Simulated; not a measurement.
# How long does HSE06 take for Rb?

The system is a periodic cell of composition Rb. A run at the HSE06 level (1 atom, 1×1×1 k mesh) finished in 10 s, on 4 threads of an Arm Neoverse V1.

Cell: 1 atom, edges of 14.000, 14.400 and 14.800 Å, angles of 90°. Single points, computed with an electronic-structure code. Settings: a 1×1×1 k mesh; spin-polarised; symmetry off. Each run used 4 threads of an Arm Neoverse V1.

| Method | Basis | Gap (eV) | Net moment (μB) | Wall time |
| --- | --- | --- | --- | --- |
| PBE | PAW (another set), 420 eV | 0.86 | 1.00 | 10 s |
| r²SCAN | PAW (another set), 500 eV | 1.08 | 1.00 | 10 min |
| HSE06 | PAW (another set), 420 eV | 1.20 | 1.00 | 10 s |
| PBE0 | PAW (another set), 420 eV | 1.79 | 1.00 | 9.4 s |

No ratio to PBE is drawn for r²SCAN, HSE06 or PBE0, because of different settings or searches for a lower state. From PBE to HSE06 the gap goes from 0.86 to 1.20 eV.

The HSE06 run was launched with `dft run input.yaml --threads 4 --pin off --max-ram 10240MiB --backend cpu --events-out ev --progress --plain --runs-dir out`.

Times are wall-clock times, each measured once on a host shared with other jobs, which makes it rough. The program was a development build of December 2026, and later builds may differ in speed. With spin, its times can include a search for a lower state. Gaps lie between the cell's highest filled and lowest empty level on the k mesh. The results hold for the settings shown, and need not be converged.
